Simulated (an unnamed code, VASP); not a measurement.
# The cost of calculations on TaRh2Zn

The system is a crystal of composition TaRh2Zn. A relaxation of cell and atoms at the r²SCAN level (4 atoms, 14×14×14 k mesh) took 2.6 min in the unnamed code, on 1 thread of an Arm Neoverse V1.

Starting cell: 4 atoms, space group Fm-3m, edges of 4.388 Å, angles of 60°, 14.94 Å³ per atom. Relaxation of cell and atoms, run with the unnamed code. Settings: plane waves to 500 eV with PAW; a 14×14×14 k mesh; no spin polarisation. r²SCAN took 2.6 min on 1 thread of an Arm Neoverse V1. Result: relaxed volume 14.58 Å³/atom, no gap.

The cell is the same as at the start above. Single point, run with VASP 6.6.1. Settings: plane waves to 500 eV with PAW (Rh_pv, Ta_pv, Zn); a 6×6×6 k mesh; no spin polarisation; PBE with 1 MPI rank on an AMD EPYC 7R43 (Zen 3). Result: no gap, pressure 0.2 GPa.

A busy host probably lengthened the run of PBE.

The r²SCAN run was launched with `dft run input.yaml --threads 1 --pin off --max-ram 2560MiB --backend cpu --events-out ev --progress --plain --runs-dir out`.

Each time is the wall time of a single run on a shared host, where other jobs can slow it. The unnamed code was a development build of December 2026, and later builds may differ in speed. Results belong to these settings; their convergence is not shown here.
